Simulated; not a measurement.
# C3H9BCl3OP at 7 levels of theory: results, times and hardware

C3H9BCl3OP has 18 atoms, and is taken here as neutral and with spin multiplicity 1. A run at the CCSD(T)/def2-SVP level (187 basis functions) took 3.0 min, on 4 threads of an Intel Xeon at 2.5 GHz, building on an earlier run. Every run below took under five minutes.

Neighbour distances include: P–O 1.57 Å, B–Cl 1.82 to 1.89 Å, C–P 1.80 Å, B–O 1.51 Å. Single points, computed with an electronic-structure code. Settings: no search from other starts. Hardware for each run: 4 threads of an Intel Xeon at 2.5 GHz.

| Method | Basis | Energy (hartree) | Correlation energy (hartree) | HOMO–LUMO gap (eV) | Wall time | Notes |
| --- | --- | --- | --- | --- | --- | --- |
| PBE-D4 | def2-SVP (187 functions) | −1940.27164 | – | 5.06 | 6.0 s | started from an earlier run |
| r²SCAN-D4 | def2-TZVP (357 functions) | −1941.88814 | – | 5.77 | 22 s | started from an earlier run |
| HF | STO-3G (70 functions) | −1916.53016 | – | 18.59 | 1.3 s |  |
| PBE0-D4 | def2-SVP (187 functions) | −1940.45300 | – | 7.45 | 11 s | started from an earlier run |
| PBE-QIDH | def2-TZVP (357 functions) | −1940.90751 | – | – | 48 s | 25 frozen orbitals; started from an earlier run |
| RPA@PBE | def2-SVP (187 functions) | −1939.04257 | −1.99080 | – | 12 s | 25 frozen orbitals; started from an earlier run |
| CCSD(T) | def2-SVP (187 functions) | −1938.48597 | −1.35776 | – | 3.0 min | 25 frozen orbitals; started from an earlier run |

No ratio to PBE-D4/def2-SVP is drawn for the higher levels, because of different settings or a start from an earlier run.

The CCSD(T)/def2-SVP run was launched with `dft run in.yaml --threads 4 --pin off --events-out ev --progress --plain --max-ram 4787MiB`.

Each time is the wall time of a single run on a shared host, where other jobs can slow it. The program was a development build of December 2026, and later builds may differ in speed. Results belong to these settings; their convergence is not shown here.
